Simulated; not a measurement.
C2H9GeO at 4 levels of theory: results, times and hardware

C2H9GeO (SMILES [CH3][GeH]([CH3])[OH2+]) has 13 atoms, and is taken here with a charge of +1 and with spin multiplicity 1. A run at the CCSD(T)/def2-SVP level (119 basis functions) took 8.7 s, on 2 threads of an Intel Xeon 6975P-C (Granite Rapids). Every run below took under ten seconds.

Neighbour distances include: Ge–O 2.08 Å, Ge–C 1.94 Å, Ge–H 1.54 Å, O–H 0.98 Å. Single points, run with an electronic-structure code. Hardware for each run: 2 threads of an Intel Xeon 6975P-C (Granite Rapids).

Method   Basis                       Energy (hartree)  Correlation energy (hartree)  HOMO–LUMO gap (eV)  Wall time  Notes
PBE0     def2-TZVPD (249 functions)  −2233.24601       –                             7.95                5.4 s      also forces
MP2      def2-TZVPP (267 functions)  −2231.92540       −0.85732                      –                   4.2 s      12 frozen orbitals
CCSD(T)  def2-SVP (119 functions)    −2231.39288       −0.77370                      –                   8.7 s      12 frozen orbitals

No ratio to PBE0/def2-TZVPD is drawn for MP2/def2-TZVPP or CCSD(T)/def2-SVP, since the runs differ in settings.

Another geometry was used too. Neighbour distances include: Ge–O 2.18 Å, Ge–C 1.97 Å, Ge–H 1.52 Å, O–H 0.97 Å. Single point, computed with an electronic-structure code. Settings: def2-SVP (119 functions); no search from other starts. r²SCAN-D4 took 1.1 s on 2 threads of an Intel Xeon 6975P-C (Granite Rapids). Result: energy −2233.14441 hartree, HOMO–LUMO gap 6.39 eV.

The CCSD(T)/def2-SVP run was launched with:
    dft run input.yaml --threads 2 --pin off --max-ram 4350MiB --events-out events.jsonl --progress --plain --runs-dir runs

Each time is the wall time of a single run on a shared host, where other jobs can slow it. The times of the program are those of a development build of December 2026. Unless noted, its times include a search for a lower state from other starts. The results hold for the settings shown, and need not be converged.
